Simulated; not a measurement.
# Rb2PtF6: results and run times by method

The system is a crystal of composition Rb2PtF6. A relaxation of cell and atoms at the r²SCAN+rVV10 level (9 atoms, 8×8×8 k mesh) needed 1.8 min, on 4 threads of an Arm Neoverse V2. Every run below took under five minutes.

Starting cell: 9 atoms, space group I4/mmm, edges of 10.491 Å, angles of 157.6°, 157.6° and 31.9°, 18.63 Å³ per atom. Relaxation of cell and atoms, run with an electronic-structure code. Settings: plane waves to 500 eV with PAW; an 8×8×8 k mesh; no spin polarisation. r²SCAN+rVV10 took 1.8 min on 4 threads of an Arm Neoverse V2. Result: relaxed volume 17.59 Å³/atom, no gap.

Starting cell: 9 atoms, space group I4/mmm, edges of 8.708 Å, angles of 152°, 152° and 40°, 16.10 Å³ per atom. Relaxation of cell and atoms, run with an electronic-structure code. Settings: plane waves to 420 eV with PAW; an 8×8×8 k mesh; no spin polarisation. PBEsol took 2.1 min on 4 threads of an Arm Neoverse V2. Result: relaxed volume 18.63 Å³/atom, no gap.

The r²SCAN+rVV10 run was launched with `dft run input.yaml --threads 4 --pin off --max-ram 4608MiB --backend cpu --events-out ev --progress --plain --runs-dir out`.

Each time is the wall time of a single run on a host shared with other jobs, which makes it rough. The times of the program are those of a development build of December 2026. Results belong to these settings; their convergence is not shown here.
